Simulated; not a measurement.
What HF and r²SCAN cost for SiPNH4

SiPNH4 (SMILES N[PH+]=[SiH]) has 7 atoms, and is taken here with a charge of +1 and with spin multiplicity 2. A run at the r²SCAN-D4/def2-SVP level (70 basis functions) needed 2.3 s, on 1 thread of an Intel Xeon 6975P-C (Granite Rapids).

Neighbour distances include: Si–P 2.31 Å, P–N 1.67 Å, P–H 1.40 Å, Si–H 1.49 Å. Single points, computed with an electronic-structure code. Settings: unrestricted. Each run used 1 thread of an Intel Xeon 6975P-C (Granite Rapids).

Method     Basis                    Energy (hartree)  Wall time  Notes
r²SCAN-D4  def2-SVP (70 functions)  −687.32733        2.3 s      no search from other starts
HF         STO-3G (27 functions)    −678.35626        0.26 s

No ratio is drawn from the two times, since the runs differ in settings.

The r²SCAN-D4/def2-SVP run was launched with:
    dft run input.yaml --threads 1 --pin off --max-ram 2610MiB --events-out events.jsonl --progress --plain --runs-dir runs

Each time is the wall time of a single run on a shared host, where other jobs can slow it. The times of the program are those of a development build of December 2026. Unless noted, its times include a search for a lower state from other starts. The results hold for the settings shown, and need not be converged.
